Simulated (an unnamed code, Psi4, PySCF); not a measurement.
# How long does CCSD(T) take for SnBr2?

SnBr2 (SMILES [Br][Sn][Br]) has 3 atoms, and is taken here as neutral and with spin multiplicity 1. A run at the CCSD(T)/def2-TZVPP level (146 basis functions) took 7.0 s in the unnamed code, on 4 threads of an Arm Neoverse V1.

Neighbour distances: Sn–Br 2.52 Å. Single points, run with the unnamed code. Settings: core potential.

| Method | Basis | Energy (hartree) | Correlation energy (hartree) | HOMO–LUMO gap (eV) | Wall time | Hardware | Notes |
| --- | --- | --- | --- | --- | --- | --- | --- |
| LDA | def2-TZVPP (146 functions) | −5355.28990 | – | 2.79 | 1.2 s | 4 threads, Arm Neoverse V1 |  |
| BLYP-D4 | def2-TZVPP (146 functions) | −5362.75295 | – | 2.79 | 1.4 s | 4 threads, Arm Neoverse V1 |  |
| B97M-V | def2-TZVPP (146 functions) | −5361.80786 | – | 3.10 | 4.9 s | 4 threads, Arm Neoverse V1 |  |
| r²SCAN-D4 | def2-TZVPP (146 functions) | −5362.78870 | – | – | 2.1 s | 4 threads, Intel Xeon Platinum 8259CL (Cascade Lake) |  |
| HSE06-D4 | def2-TZVPP (146 functions) | −5362.15874 | – | 3.76 | 1.9 s | 4 threads, Arm Neoverse V1 |  |
| LC-ωPBE | def2-TZVPP (146 functions) | −5362.04205 | – | 8.80 | 1.4 s | 4 threads, Arm Neoverse V1 |  |
| PBE0-D4 | def2-TZVPP (146 functions) | −5362.15087 | – | 4.50 | 1.8 s | 4 threads, Arm Neoverse V1 |  |
| B2PLYP | def2-TZVPP (146 functions) | −5361.76347 | – | – | 3.0 s | 4 threads, Arm Neoverse V1 | 22 frozen orbitals |
| MP2 | def2-QZVPP (260 functions) | −5360.10863 | −1.69556 | – | 7.5 s | 4 threads, Arm Neoverse V1 | 22 frozen orbitals |
| RPA@PBE | def2-TZVPP (146 functions) | −5359.47056 | −1.20897 | – | 2.6 s | 4 threads, Arm Neoverse V1 | 22 frozen orbitals |
| CCSD(T) | def2-TZVPP (146 functions) | −5359.18483 | −0.87240 | – | 7.0 s | 4 threads, Arm Neoverse V1 | 22 frozen orbitals |

On like hardware and at like settings, B2PLYP/def2-TZVPP took about 2.5 times as long as LDA/def2-TZVPP, RPA@PBE/def2-TZVPP about 2.2 times and CCSD(T)/def2-TZVPP about 5.9 times. No ratio to LDA/def2-TZVPP is drawn for r²SCAN-D4/def2-TZVPP or MP2/def2-QZVPP, since the runs differ in hardware or settings.

Neighbour distances: Sn–Br 2.52 Å. Single points, computed with PySCF 2.14.0. Settings: def2-TZVPP (146 functions); core potential. Each one ran with 1 thread of an Arm Neoverse V2.

| Method | Energy (hartree) | Correlation energy (hartree) | HOMO–LUMO gap (eV) | Dipole (D) | Notes |
| --- | --- | --- | --- | --- | --- |
| PBE-D4 | −5361.96947 | – | 2.85 | 2.81 |  |
| r²SCAN-D4 | −5362.78869 | – | 3.17 | 2.89 |  |
| ωB97M-V | −5362.40186 | – | 8.21 | 3.13 |  |
| B2PLYP | −5361.76347 | – | – | – | 22 frozen orbitals |
| MP2 | −5359.15710 | −0.84467 | – | – | 22 frozen orbitals |

No ratio to PBE-D4 is drawn for the higher levels, since the runs differ in settings.

Neighbour distances: Sn–Br 2.52 Å. Single points, run with Psi4 1.11. Settings: density fitting; core potential. Each run used 2 threads of an AMD EPYC (Zen 3).

| Method | Basis | Energy (hartree) | Correlation energy (hartree) | HOMO–LUMO gap (eV) | Dipole (D) | Notes |
| --- | --- | --- | --- | --- | --- | --- |
| PBE-D4 | def2-TZVPP (146 functions) | −5361.96952 | – | 2.85 | 2.80 |  |
| r²SCAN-D4 | def2-TZVPP (146 functions) | −5362.78913 | – | 3.17 | 2.88 |  |
| B3LYP-D4 | def2-TZVPP (146 functions) | −5362.87455 | – | 4.10 | 3.05 |  |
| MP2 | def2-QZVPP (260 functions) | −5360.10800 | −1.69508 | – | – | 22 frozen orbitals; density fitting for correlation |
| CCSD(T) | def2-TZVPP (146 functions) | −5359.18540 | −0.87312 | – | – | 22 frozen orbitals; density fitting for correlation |

No ratio to PBE-D4/def2-TZVPP is drawn for the higher levels, since the runs differ in settings.

The CCSD(T)/def2-TZVPP (unnamed code) run was launched with `dft run in.yaml --threads 4 --pin off --events-out ev --progress --plain --max-ram 10444MiB`.

Each time is the wall time of a single run on a host shared with other jobs, which makes it rough. The times of the unnamed code are those of a development build of December 2026. Unless noted, its times include a search for a lower state from other starts. The results hold for the settings shown, and need not be converged.
